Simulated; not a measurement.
# The cost of calculations on Si4NH11O3

Si4NH11O3 has 19 atoms, and is taken here as neutral and with spin multiplicity 1. A geometry optimisation at the B3LYP/STO-3G level (67 basis functions) finished in 3.5 min, on 1 thread of an Arm Neoverse V2. Every run below took under five minutes.

Neighbour distances at the start: Si–O 1.68 Å, Si–N 1.82 Å, Si–H 1.46 Å, N–H 1.06 Å. Geometry optimisations, run with an electronic-structure code. Settings: STO-3G (67 functions).

| Method | Energy (hartree) | Dipole (D) | Wall time | Hardware |
| --- | --- | --- | --- | --- |
| PBE | −1426.89391 | 0.66 | 4.7 min | 1 thread, Arm Neoverse V1 |
| B3LYP | −1427.87418 | 0.50 | 3.5 min | 1 thread, Arm Neoverse V2 |

No cost ratio is given, since the runs differ in hardware.

The B3LYP run was launched with `dft run input.yaml --threads 1 --pin off --max-ram 2048MiB --backend cpu --events-out ev --progress --plain --runs-dir out`.

Times are wall-clock times, each measured once on a shared host, where other jobs can slow it. The program was a development build of December 2026, and later builds may differ in speed. Unless noted, its times include a search for a lower state from other starts. Results belong to these settings; their convergence is not shown here.
